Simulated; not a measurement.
# How long does CCSD(T) take for La2H6O6?

La2H6O6 has 14 atoms, and is taken here as neutral and with spin multiplicity 1. A run at the CCSD(T)/def2-SVP level (178 basis functions) finished in 4.6 min, on 4 threads of an Arm Neoverse V1, building on an earlier run.

Neighbour distances include: La–La 3.49 Å, La–O 2.36 to 2.76 Å, O–O 1.50 Å, La–H 2.21 to 2.88 Å. Single points, computed with an electronic-structure code. Settings: no search from other starts; core potential; started from an earlier run. Hardware for each run: 4 threads of an Arm Neoverse V1.

| Method | Basis | Energy (hartree) | Correlation energy (hartree) | HOMO–LUMO gap (eV) | Dipole (D) | Wall time | Notes |
| --- | --- | --- | --- | --- | --- | --- | --- |
| PBE-D4 | def2-TZVP (302 functions) | −517.99465 | – | 2.65 | 6.32 | 7.0 s | also forces |
| B97M-V | def2-TZVP (302 functions) | −518.29457 | – | 3.17 | – | 26 s |  |
| r²SCAN-D4 | def2-TZVP (302 functions) | −518.22887 | – | 3.34 | – | 11 s |  |
| BHLYP-D4 | def2-TZVP (302 functions) | −518.01215 | – | 6.29 | – | 9.0 s |  |
| CAM-B3LYP-D4 | def2-TZVP (302 functions) | −518.20839 | – | 6.69 | – | 10 s |  |
| PBE0-D4 | def2-TZVP (302 functions) | −517.92159 | – | 4.60 | – | 11 s |  |
| MP2 | def2-TZVP (302 functions) | −517.15075 | −1.93614 | – | – | 12 s | 6 frozen orbitals |
| RPA@PBE | def2-TZVP (302 functions) | −518.00523 | −2.92496 | – | – | 22 s | 6 frozen orbitals |
| CCSD(T) | def2-SVP (178 functions) | −516.27109 | −1.60764 | – | – | 4.6 min | 6 frozen orbitals |

No ratio to PBE-D4/def2-TZVP is drawn for the higher levels, since the runs differ in settings.

The CCSD(T)/def2-SVP run was launched with `dft run in.yaml --threads 4 --pin off --events-out ev --progress --plain --max-ram 4787MiB`.

Times are wall-clock times, each measured once on a shared host, where other jobs can slow it. The times of the program are those of a development build of December 2026. Results belong to these settings; their convergence is not shown here.
